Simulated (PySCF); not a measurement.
# C3H6BF3 at 5 levels of theory: results, times and hardware

C3H6BF3 (SMILES CBCC(F)(F)F) has 13 atoms, and is taken here as neutral and with spin multiplicity 1. An NMR calculation at the B3LYP/pcSseg-1 level (149 basis functions) took 10 s in PySCF, on 1 thread of an Arm Neoverse V2. Every run below took under a minute.

Neighbour distances include: C–F 1.34 Å, C–C 1.50 Å, B–C 1.56 to 1.57 Å, C–H 1.10 to 1.11 Å. NMR calculations, run with PySCF 2.14.0 (with in-house routines). Settings: pcSseg-1 (149 functions); density fitting. Each one ran with 1 thread of an Arm Neoverse V2.
- BP86: 15 s; mean C shielding 114.3 ppm, mean H shielding 28.65 ppm, HOMO–LUMO gap 5.68 eV
- PBE: 16 s; mean C shielding 114.5 ppm, mean H shielding 28.56 ppm, HOMO–LUMO gap 5.62 eV
- B3LYP: 10 s; mean C shielding 115.7 ppm, mean H shielding 28.87 ppm, HOMO–LUMO gap 7.67 eV
- WP04: 9.9 s; mean C shielding 110.0 ppm, mean H shielding 29.26 ppm, HOMO–LUMO gap 7.51 eV
- ωB97X-D: 13 s; mean C shielding 122.7 ppm, mean H shielding 28.91 ppm, HOMO–LUMO gap 11.97 eV

At the same numerical settings on the same kind of machine, B3LYP took about 0.64 times as long as PBE. A ratio under one can come from fewer iterations or a quieter host.

Times are wall-clock times, each measured once on a host shared with other jobs, which makes it rough. The results hold for the settings shown, and need not be converged.
